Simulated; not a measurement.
# Timings for InGe127: r²SCAN and HSE06

The system is a supercell of composition InGe127 with a charge of +1 per cell. A run at the HSE06 level (128 atoms, 1×1×1 shifted k mesh) took 4.6 min, on one NVIDIA GB200 GPU and 8 threads of an Arm Neoverse V2. Every run below took under five minutes.

Cell: 128 atoms, edges of 16.053 Å, angles of 60°, 22.85 Å³ per atom. Single points with forces, populations and analysis of states, computed with an electronic-structure code. Settings: a 1×1×1 shifted k mesh; symmetry off. Hardware for each run: one NVIDIA GB200 GPU and 8 threads of an Arm Neoverse V2.

| Method | Basis | Gap (eV) | Largest force (eV/Å) | Wall time | Notes |
| --- | --- | --- | --- | --- | --- |
| r²SCAN | PAW, 500 eV | 0.04 | 0.090 | 28 s | spin-polarised |
| HSE06 | PAW, 420 eV | – | 0.213 | 4.6 min | no spin polarisation |

No ratio is drawn from the two times, since the runs differ in settings. At one k point in this cell, the results of HSE06 may be off.

The HSE06 run was launched with `dft run in.yaml --threads 8 --pin off --max-ram 118750MiB --runs-dir r --events-out ev --progress --plain --backend cuda --devices 0, --max-vram 170GiB`.

Each time is the wall time of a single run on a shared host, where other jobs can slow it. Other jobs may have used the GPU too. The times of the program are those of a development build of December 2026. With spin, its times can include a search for a lower state. Gaps lie between the cell's highest filled and lowest empty level on the k mesh. Some runs may not have reached the lowest state. Results belong to these settings; their convergence is not shown here.
